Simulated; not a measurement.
Ti2O3: results and run times by method

The system is a crystal of composition Ti2O3. A run at the r²SCAN level (5 atoms, 12×12×12 k mesh) needed 61 s, on 1 thread of an Arm Neoverse V1. Every run below took under five minutes.

Cell: 5 atoms, space group R32, edges of 3.793 Å, angles of 81.7°, 10.60 Å³ per atom. Single points with forces and stress, run with an electronic-structure code. Settings: a 12×12×12 k mesh; no spin polarisation. Each run used 1 thread of an Arm Neoverse V1.

Method  Basis        Gap (eV)  Pressure (GPa)  Largest force (eV/Å)  Wall time  Notes
PBE     PAW, 420 eV  none      0.0             0.008                 2.3 min    also bands on a path, DOS, Bader charges, populations and fields on a grid
r²SCAN  PAW, 500 eV  none      −4.3            0.052                 61 s

No cost ratio is given, since the runs differ in settings.

The r²SCAN run was launched with:
    dft run input.yaml --threads 1 --pin off --max-ram 2560MiB --backend cpu --events-out ev --progress --plain --runs-dir out

Each time is the wall time of a single run on a host shared with other jobs, which makes it rough. The program was a development build of December 2026, and later builds may differ in speed. Results belong to these settings; their convergence is not shown here.
